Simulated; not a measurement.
# Timings for ZrTi3Si8: PBE, r²SCAN and more

The system is a crystal of composition ZrTi3Si8. A run at the r²SCAN level (12 atoms, 6×6×8 k mesh) finished in 60 s, on 4 threads of an AMD EPYC 9R45 (Zen 5).

Cell: 12 atoms, space group C222, edges of 6.037, 6.037 and 4.886 Å, angles of 90°, 90° and 91.9°, 14.83 Å³ per atom. Single points with forces, stress, bands on a path, DOS, populations and fields on a grid, run with an electronic-structure code. Settings: a 6×6×8 k mesh; no spin polarisation. Each run used 4 threads of an AMD EPYC 9R45 (Zen 5).

| Method | Basis | Gap (eV) | Pressure (GPa) | Largest force (eV/Å) | Wall time |
| --- | --- | --- | --- | --- | --- |
| LDA | PAW, 420 eV | none | −6.6 | 0.055 | 34 s |
| PBE | PAW, 420 eV | none | 0.0 | 0.002 | 33 s |
| r²SCAN | PAW, 500 eV | none | −1.8 | 0.067 | 60 s |

No ratio to PBE is drawn for r²SCAN, since the runs differ in settings.

The r²SCAN run was launched with `dft run input.yaml --threads 4 --pin off --max-ram 8192MiB --backend cpu --events-out ev --progress --plain --runs-dir out`.

Times are wall-clock times, each measured once on a host shared with other jobs, which makes it rough. The times of the program are those of a development build of December 2026. Results belong to these settings; their convergence is not shown here.
